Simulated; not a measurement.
# How long does PBE0 take for NaPt3?

NaPt3 has 4 atoms, and is taken here as neutral and with spin multiplicity 2. A run at the PBE0-D4/def2-TZVP level (152 basis functions) finished in 13 s, on 4 threads of an AMD EPYC 7B13 (Zen 3), building on an earlier run. Every run below took under a minute.

Neighbour distances: Pt–Pt 2.48 Å, Na–Pt 3.00 Å. Single points, computed with an electronic-structure code. Settings: def2-TZVP (152 functions); unrestricted; no search from other starts; core potential; started from an earlier run. Each one ran with 4 threads of an AMD EPYC 7B13 (Zen 3).

| Method | Energy (hartree) | Wall time |
| --- | --- | --- |
| PBE-D4 | −520.42516 | 4.6 s |
| r²SCAN-D4 | −520.51509 | 21 s |
| PBE0-D4 | −520.25091 | 13 s |

No ratio to PBE-D4 is drawn for r²SCAN-D4 or PBE0-D4, because of a start from an earlier run.

The PBE0-D4 run was launched with `dft run in.yaml --threads 4 --pin off --events-out ev --progress --plain --max-ram 3916MiB`.

Times are wall-clock times, each measured once on a shared host, where other jobs can slow it. The times of the program are those of a development build of December 2026. The results hold for the settings shown, and need not be converged.
